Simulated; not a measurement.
# Timings for CH10B2Si2: PBE, CCSD(T) and more

CH10B2Si2 has 15 atoms, and is taken here as neutral and with spin multiplicity 1. A run at the CCSD(T)/def2-TZVPP level (317 basis functions) needed 16 min, on 4 threads of an Arm Neoverse V1.

Neighbour distances include: Si–Si 2.35 Å, Si–C 1.88 Å, B–Si 1.91 to 2.30 Å, Si–H 1.48 to 1.68 Å. Single points, computed with an electronic-structure code. Hardware for each run: 4 threads of an Arm Neoverse V1.

| Method | Basis | Energy (hartree) | Correlation energy (hartree) | HOMO–LUMO gap (eV) | Dipole (D) | Wall time | Notes |
| --- | --- | --- | --- | --- | --- | --- | --- |
| PBE-D4 | def2-TZVPP (317 functions) | −672.36322 | – | 3.44 | 1.70 | 4.0 s | also forces |
| r²SCAN-D4 | def2-TZVPP (317 functions) | −672.69126 | – | 3.74 | 1.70 | 7.5 s | also forces |
| B3LYP-D4 | def2-TZVPP (317 functions) | −672.87652 | – | 4.80 | 1.66 | 8.0 s | also forces |
| PBE0-D4 | def2-TZVPP (317 functions) | −672.44325 | – | 5.13 | – | 4.8 s |  |
| ωB97X-V | def2-TZVPP (317 functions) | −672.68273 | – | 9.17 | – | 13 s |  |
| B2PLYP | def2-TZVPP (317 functions) | −672.44684 | – | – | – | 9.5 s | 13 frozen orbitals |
| MP2 | def2-QZVPP (611 functions) | −671.62722 | −0.72847 | – | – | 43 s | 13 frozen orbitals |
| CCSD(T) | def2-TZVPP (317 functions) | −671.66417 | −0.78744 | – | – | 16 min | 13 frozen orbitals |

With matching settings and hardware, r²SCAN-D4/def2-TZVPP took about 1.9 times as long as PBE-D4/def2-TZVPP, and B3LYP-D4/def2-TZVPP about 2.0 times. No ratio to PBE-D4/def2-TZVPP is drawn for the other higher levels, since the runs differ in settings.

The CCSD(T)/def2-TZVPP run was launched with `dft run in.yaml --threads 4 --pin off --events-out ev --progress --plain --max-ram 10444MiB`.

Each time is the wall time of a single run on a host shared with other jobs, which makes it rough. The program was a development build of December 2026, and later builds may differ in speed. Unless noted, its times include a search for a lower state from other starts. Results belong to these settings; their convergence is not shown here.
